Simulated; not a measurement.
# What B97M-V and r²SCAN50 cost for AlGeSiH7

AlGeSiH7 has 10 atoms, and is taken here with a charge of +1 and with spin multiplicity 2. A run at the r²SCAN50-D3(BJ)/def2-mTZVP level (101 basis functions) needed 19 s, on 2 threads of an Arm Neoverse V2. Every run below took under five minutes.

Neighbour distances include: Ge–Si 2.20 Å, Al–Si 2.16 Å, Ge–H 1.64 to 1.70 Å, Si–H 1.46 to 1.74 Å. No bond of normal length joins AlGeSiH6 and H, which come within 1.94 Å. The geometry need not be a minimum. Single point with forces, run with an electronic-structure code. Settings: def2-mTZVP (101 functions); unrestricted. r²SCAN50-D3(BJ) took 19 s on 2 threads of an Arm Neoverse V2. Result: energy −2612.53357 hartree.

Another geometry was used too. Neighbour distances include: Ge–Si 2.36 Å, Al–Si 2.35 Å, Ge–H 1.41 to 1.74 Å, Si–H 1.37 to 1.53 Å. The geometry need not be a minimum. Single point with forces, run with an electronic-structure code. Settings: cc-pVTZ-DK (209 functions); unrestricted. B97M-V took 2.5 min on 2 threads of an Arm Neoverse V2. Result: energy −2634.98448 hartree.

The r²SCAN50-D3(BJ)/def2-mTZVP run was launched with `dft run in.yaml --threads 2 --pin off --events-out ev --progress --plain --max-ram 4352MiB`.

Times are wall-clock times, each measured once on a host shared with other jobs, which makes it rough. The program was a development build of December 2026, and later builds may differ in speed. Unless noted, its times include a search for a lower state from other starts. Results belong to these settings; their convergence is not shown here.
